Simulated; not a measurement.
# ThAuSi at 3 levels of theory: results, times and hardware

The system is a crystal of composition ThAuSi. A relaxation at fixed volume at the HSE06 level (3 atoms, 6×6×6 k mesh) finished in 1.8 min, on 4 threads of an Arm Neoverse V2.

Starting cell: 3 atoms, space group P-6m2, edges of 4.301, 4.301 and 4.181 Å, angles of 90°, 90° and 120°, 22.33 Å³ per atom. Relaxations at fixed volume, computed with an electronic-structure code. Settings: no spin polarisation.

| Method | Basis | k mesh | Gap (eV) | Wall time | Hardware |
| --- | --- | --- | --- | --- | --- |
| PBE | PAW, 420 eV | 6×6×6 | none | 2.6 s | 8 threads, Arm Neoverse V2 |
| r²SCAN | PAW, 500 eV | 10×10×8 | none | 29 s | 4 threads, Arm Neoverse V1 |

No cost ratio is given, since the runs differ in hardware and settings.

Starting cell: 3 atoms, space group P-6m2, edges of 4.335, 4.335 and 4.238 Å, angles of 90°, 90° and 120°, 22.99 Å³ per atom. Relaxation at fixed volume, run with an electronic-structure code. Further output: fields on a grid. Settings: plane waves to 420 eV with PAW; a 6×6×6 k mesh; no spin polarisation. HSE06 took 1.8 min on 4 threads of an Arm Neoverse V2. Result: no gap.

The HSE06 run was launched with `dft run input.yaml --threads 4 --pin off --max-ram 8192MiB --backend cpu --events-out ev --progress --plain --runs-dir out`.

Each time is the wall time of a single run on a shared host, where other jobs can slow it. The program was a development build of December 2026, and later builds may differ in speed. Results belong to these settings; their convergence is not shown here.
